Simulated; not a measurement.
# The cost of calculations on CH5GaMgSe

CH5GaMgSe has 9 atoms, and is taken here as neutral and with spin multiplicity 1. A run at the r²SCAN-D4/def2-SVP level (121 basis functions) took 2.5 s, on 2 threads of an Arm Neoverse V2. Every run below took under ten seconds.

Neighbour distances include: Ga–Se 2.73 Å, Mg–Se 2.97 Å, Mg–C 2.08 Å, Se–H 1.43 Å. Single points, run with an electronic-structure code. Each run used 2 threads of an Arm Neoverse V2.

| Method | Basis | Energy (hartree) | Wall time | Notes |
| --- | --- | --- | --- | --- |
| r²SCAN-D4 | def2-SVP (121 functions) | −4566.91332 | 2.5 s | no search from other starts |
| HF | STO-3G (55 functions) | −4511.81114 | 1.2 s |  |

No ratio is drawn from the two times, since the runs differ in settings.

The r²SCAN-D4/def2-SVP run was launched with `dft run input.yaml --threads 2 --pin off --max-ram 4350MiB --events-out events.jsonl --progress --plain --runs-dir runs`.

Each time is the wall time of a single run on a host shared with other jobs, which makes it rough. The times of the program are those of a development build of December 2026. Unless noted, its times include a search for a lower state from other starts. The results hold for the settings shown, and need not be converged.
